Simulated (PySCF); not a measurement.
# Timings for C4H6ClF: PBE, MP2 and more

C4H6ClF (SMILES FCC=CCCl) has 12 atoms, and is taken here as neutral and with spin multiplicity 1. A run at the MP2/cc-pVDZ level (118 basis functions) finished in 61 s in PySCF, on 1 thread of an Intel Xeon at 2.7 GHz. Every run below took under five minutes.

Neighbour distances: C–Cl 1.80 Å, C–F 1.37 Å, C–C 1.33 to 1.49 Å, C–H 1.08 to 1.10 Å. Single points with forces, run with PySCF 2.14.0. Hardware for each run: 1 thread of an Intel Xeon at 2.7 GHz.
- BP86 (def2-SVP, 118 functions): 73 s; energy −715.74061 hartree, HOMO–LUMO gap 4.82 eV, dipole 1.85 D
- PBE (STO-3G, 40 functions): 28 s; energy −707.16616 hartree, HOMO–LUMO gap 4.02 eV, dipole 1.87 D
- HF (def2-SVP, 118 functions): 17 s; energy −713.52880 hartree, HOMO–LUMO gap 13.61 eV, dipole 2.36 D
- B3LYP (6-31G*, 106 functions; Cartesian functions): 79 s; energy −716.03657 hartree, HOMO–LUMO gap 6.58 eV, dipole 2.05 D
- PBE0 (def2-SVP, 118 functions): 1.7 min; energy −715.27135 hartree, HOMO–LUMO gap 7.04 eV, dipole 2.01 D
- MP2 (cc-pVDZ, 118 functions; 10 frozen orbitals): 61 s; energy −714.75127 hartree, correlation energy −0.86171 hartree

With matching settings and hardware, PBE0/def2-SVP took about 5.7 times as long as HF/def2-SVP. No ratio to HF/def2-SVP is drawn for B3LYP/6-31G* or MP2/cc-pVDZ, since the runs differ in settings.

The MP2/cc-pVDZ run was launched with `OMP_NUM_THREADS=1 python input.py`.

Times are wall-clock times, each measured once on a shared host, where other jobs can slow it. Results belong to these settings; their convergence is not shown here.
